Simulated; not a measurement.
The cost of calculations on C2H5BK

C2H5BK has 9 atoms, and is taken here as neutral and with spin multiplicity 2. A run at the r²SCAN-D4/def2-SVP level (91 basis functions) finished in 6.9 s, on 2 threads of an Arm Neoverse N1. Every run below took under ten seconds.

Neighbour distances include: K–C 3.24 Å, K–B 2.92 Å, C–C 1.35 Å, B–C 1.53 Å. Single points, run with an electronic-structure code. Settings: unrestricted. Each one ran with 2 threads of an Arm Neoverse N1.

Method     Basis                    Energy (hartree)  Wall time  Notes
r²SCAN-D4  def2-SVP (91 functions)  −703.69068        6.9 s      no search from other starts
HF         STO-3G (33 functions)    −695.12403        0.44 s

No ratio is drawn from the two times, since the runs differ in settings. ⟨S²⟩ of the unrestricted determinant reaches 1.02, against 0.75 for a pure spin state.

The r²SCAN-D4/def2-SVP run was launched with:
    dft run input.yaml --threads 2 --pin off --max-ram 4350MiB --events-out events.jsonl --progress --plain --runs-dir runs

Each time is the wall time of a single run on a host shared with other jobs, which makes it rough. The program was a development build of December 2026, and later builds may differ in speed. Unless noted, its times include a search for a lower state from other starts. The results hold for the settings shown, and need not be converged.
